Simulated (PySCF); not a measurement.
# The cost of calculations on C3H4AlO2

C3H4AlO2 has 10 atoms, and is taken here with a charge of +1 and with spin multiplicity 1. An NMR calculation at the PBE0/pcSseg-1 level (129 basis functions) finished in 14 s in PySCF, on 1 thread of an Arm Neoverse N1. Every run below took under a minute.

Neighbour distances: Al–O 1.93 Å, C–O 1.25 to 1.40 Å, C–C 1.32 Å, C–H 1.09 to 1.10 Å. NMR calculation, run with PySCF 2.14.0 (with in-house routines). Settings: pcSseg-1 (129 functions); density fitting. PBE0 took 14 s on 1 thread of an Arm Neoverse N1. Result: mean C shielding 38.7 ppm, mean H shielding 24.06 ppm, HOMO–LUMO gap 5.36 eV.

The geometry is the same as above. Single point with fields on a grid, run with PySCF 2.14.0 (with in-house routines). Settings: def2-TZVP (216 functions); density fitting. ωB97X-D3(BJ) took 25 s on 1 thread of an Arm Neoverse N1. Result: energy −509.54687 hartree, HOMO–LUMO gap 9.75 eV.

Each time is the wall time of a single run on a host shared with other jobs, which makes it rough. Results belong to these settings; their convergence is not shown here.
